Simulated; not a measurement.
# CH6BFSeSi: results and run times by method

CH6BFSeSi has 11 atoms, and is taken here as neutral and with spin multiplicity 1. A run at the CCSD(T)/def2-TZVPP level (267 basis functions) needed 5.0 min, on 4 threads of an Arm Neoverse V1. Every run below took under ten minutes.

Neighbour distances include: Si–Se 2.40 Å, B–Se 2.26 Å, Si–F 1.60 Å, Si–C 1.85 Å. Single points, computed with an electronic-structure code. Hardware for each run: 4 threads of an Arm Neoverse V1.

| Method | Basis | Energy (hartree) | Correlation energy (hartree) | HOMO–LUMO gap (eV) | Dipole (D) | Wall time | Notes |
| --- | --- | --- | --- | --- | --- | --- | --- |
| BLYP-D4 | def2-TZVPP (267 functions) | −2857.61441 | – | 4.72 | – | 2.7 s |  |
| revPBE-D4 | def2-TZVPP (267 functions) | −2857.32720 | – | 4.77 | – | 2.6 s |  |
| B97M-V | def2-TZVPP (267 functions) | −2857.08178 | – | 5.20 | – | 12 s |  |
| r²SCAN-D4 | def2-TZVPP (267 functions) | −2857.49813 | – | 5.23 | 2.80 | 6.0 s | also forces |
| HSE06-D4 | def2-TZVPP (267 functions) | −2857.02287 | – | 5.92 | – | 4.6 s |  |
| LC-ωPBE | def2-TZVPP (267 functions) | −2857.09372 | – | 11.33 | – | 3.4 s |  |
| PBE0-D4 | def2-TZVPP (267 functions) | −2857.03558 | – | 6.68 | – | 4.2 s |  |
| B2PLYP | def2-TZVPP (267 functions) | −2856.99262 | – | – | – | 7.5 s | 17 frozen orbitals |
| MP2 | def2-QZVPP (510 functions) | −2855.76685 | −1.29425 | – | – | 33 s | 17 frozen orbitals |
| RPA@PBE | def2-TZVPP (267 functions) | −2855.86058 | −1.51919 | – | – | 7.0 s | 17 frozen orbitals |
| CCSD(T) | def2-TZVPP (267 functions) | −2855.42399 | −1.01547 | – | – | 5.0 min | 17 frozen orbitals |

With matching settings and hardware, B2PLYP/def2-TZVPP took about 2.8 times as long as BLYP-D4/def2-TZVPP, RPA@PBE/def2-TZVPP about 2.6 times and CCSD(T)/def2-TZVPP about 110 times. No ratio to BLYP-D4/def2-TZVPP is drawn for r²SCAN-D4/def2-TZVPP or MP2/def2-QZVPP, since the runs differ in settings.

The CCSD(T)/def2-TZVPP run was launched with `dft run in.yaml --threads 4 --pin off --events-out ev --progress --plain --max-ram 10444MiB`.

Each time is the wall time of a single run on a shared host, where other jobs can slow it. The program was a development build of December 2026, and later builds may differ in speed. Unless noted, its times include a search for a lower state from other starts. The results hold for the settings shown, and need not be converged.
